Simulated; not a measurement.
# C2H4S: results and run times by method

C2H4S has 7 atoms, and is taken here with a charge of +1 and with spin multiplicity 2. A run at the CCSD(T)/def2-TZVPP level (160 basis functions) needed 19 s, on 4 threads of an Intel Xeon Platinum 8488C (Sapphire Rapids).

Neighbour distances: C–S 1.75 Å, C–C 1.33 Å, S–H 1.34 Å, C–H 1.08 Å. Single points, computed with an electronic-structure code. Settings: unrestricted. Each one ran with 4 threads of an Intel Xeon Platinum 8488C (Sapphire Rapids).

| Method | Basis | Energy (hartree) | Correlation energy (hartree) | Wall time | Notes |
| --- | --- | --- | --- | --- | --- |
| PBE-D4 | def2-TZVPP (160 functions) | −476.22818 | – | 0.85 s |  |
| r²SCAN-D4 | def2-TZVPP (160 functions) | −476.42799 | – | 1.6 s |  |
| B3LYP-D4 | def2-TZVPP (160 functions) | −476.53156 | – | 1.2 s |  |
| PBE0-D4 | def2-TZVPP (160 functions) | −476.26715 | – | 1.2 s |  |
| ωB97M-V | def2-TZVPP (160 functions) | −476.43337 | – | 3.1 s |  |
| B2PLYP | def2-TZVPP (160 functions) | −476.30024 | – | 1.8 s | 7 frozen orbitals |
| MP2 | def2-QZVPP (304 functions) | −475.82996 | −0.49059 | 6.0 s | 7 frozen orbitals |
| CCSD(T) | def2-TZVPP (160 functions) | −475.84862 | −0.52408 | 19 s | 7 frozen orbitals |

No ratio to PBE-D4/def2-TZVPP is drawn for the higher levels, because of different settings or searches for a lower state.

The CCSD(T)/def2-TZVPP run was launched with `dft run in.yaml --threads 4 --pin off --events-out ev --progress --plain --max-ram 10444MiB`.

Each time is the wall time of a single run on a host shared with other jobs, which makes it rough. The program was a development build of December 2026, and later builds may differ in speed. Unless noted, its times include a search for a lower state from other starts. Results belong to these settings; their convergence is not shown here.
